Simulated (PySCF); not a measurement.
# C4H5BrO at 3 levels of theory: results, times and hardware

C4H5BrO (SMILES CC=CC(=O)Br) has 11 atoms, and is taken here as neutral and with spin multiplicity 1. An NMR calculation at the PBE0/pcSseg-1 level (151 basis functions) took 15 s in PySCF, on 1 thread of an Arm Neoverse V1. Every run below took under a minute.

Neighbour distances: C–Br 1.99 Å, C–O 1.18 Å, C–C 1.34 to 1.48 Å, C–H 1.08 to 1.09 Å. NMR calculations, computed with PySCF 2.14.0 (with in-house routines). Settings: density fitting. Each one ran with 1 thread of an Arm Neoverse V1.

| Method | Basis | Mean C shielding (ppm) | Mean H shielding (ppm) | HOMO–LUMO gap (eV) | Wall time | Notes |
| --- | --- | --- | --- | --- | --- | --- |
| B97-2 | pcSseg-1 (151 functions) | 60.5 | 27.57 | 5.80 | 13 s | continuum solvent, acetone |
| HSE06 | 3-21G (77 functions) | 99.9 | 29.22 | 4.96 | 10 s |  |
| PBE0 | pcSseg-1 (151 functions) | 61.5 | 27.69 | 5.77 | 15 s | also field gradients |

No ratio to B97-2/pcSseg-1 is drawn for HSE06/3-21G or PBE0/pcSseg-1, since the runs differ in settings.

Times are wall-clock times, each measured once on a host shared with other jobs, which makes it rough. The results hold for the settings shown, and need not be converged.
